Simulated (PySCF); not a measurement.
# C2H7O2S: results and run times by method

C2H7O2S (SMILES CS(C)(=O)=[OH+]) has 12 atoms, and is taken here with a charge of +1 and with spin multiplicity 1. A run at the PBE0-D3(BJ)/def2-TZVP level (203 basis functions) took 10 s in PySCF, on 1 thread of an Arm Neoverse V1. Every run below took under a minute.

Neighbour distances: S–O 1.44 to 1.59 Å, C–S 1.76 Å, O–H 0.98 Å, C–H 1.10 Å. Single points, run with PySCF 2.14.0 (with in-house routines). Settings: def2-TZVP (203 functions); density fitting. Hardware for each run: 1 thread of an Arm Neoverse V1.
- LDA: 18 s; energy −625.70117 hartree, HOMO–LUMO gap 6.99 eV
- M06-L: 39 s; energy −628.83951 hartree, HOMO–LUMO gap 7.75 eV
- BHandHLYP: 9.3 s; energy −628.73797 hartree, HOMO–LUMO gap 12.28 eV
- PBE0-D3(BJ): 10 s; energy −628.49156 hartree, HOMO–LUMO gap 9.66 eV

At the same numerical settings on the same kind of machine, PBE0-D3(BJ) took about 0.57 times as long as LDA. A ratio under one can come from fewer iterations or a quieter host. No ratio to LDA is drawn for M06-L, since the runs differ in settings.

Times are wall-clock times, each measured once on a shared host, where other jobs can slow it. Results belong to these settings; their convergence is not shown here.
